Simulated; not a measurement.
# What r²SCAN and CCSD(T) cost for C3H6BrF

C3H6BrF (SMILES CC(Br)CF) has 11 atoms, and is taken here as neutral and with spin multiplicity 1. A run at the CCSD(T)/def2-SVP level (118 basis functions) finished in 29 s, on 2 threads of an Arm Neoverse V1.

Neighbour distances: C–Br 1.98 Å, C–F 1.38 Å, C–C 1.52 Å, C–H 1.10 Å. Single points, run with an electronic-structure code. Each one ran with 2 threads of an Arm Neoverse V1.
- MP2 (def2-TZVPP, 256 functions; 13 frozen orbitals): 11 s; energy −2790.08782 hartree, correlation energy −1.04707 hartree
- CCSD(T) (def2-SVP, 118 functions; 13 frozen orbitals): 29 s; energy −2789.37615 hartree, correlation energy −0.90646 hartree

No cost ratio is given, since the runs differ in settings.

Another geometry was used too. Neighbour distances: C–Br 1.96 Å, C–F 1.37 Å, C–C 1.52 Å, C–H 1.09 to 1.10 Å. Single point, computed with an electronic-structure code. Settings: def2-SVP (118 functions); no search from other starts. r²SCAN-D4 took 3.3 s on 2 threads of an Arm Neoverse V1. Result: energy −2791.32814 hartree, HOMO–LUMO gap 6.15 eV.

The CCSD(T)/def2-SVP run was launched with `dft run input.yaml --threads 2 --pin off --max-ram 5220MiB --events-out events.jsonl --progress --plain --runs-dir runs`.

Times are wall-clock times, each measured once on a shared host, where other jobs can slow it. The program was a development build of December 2026, and later builds may differ in speed. Unless noted, its times include a search for a lower state from other starts. The results hold for the settings shown, and need not be converged.
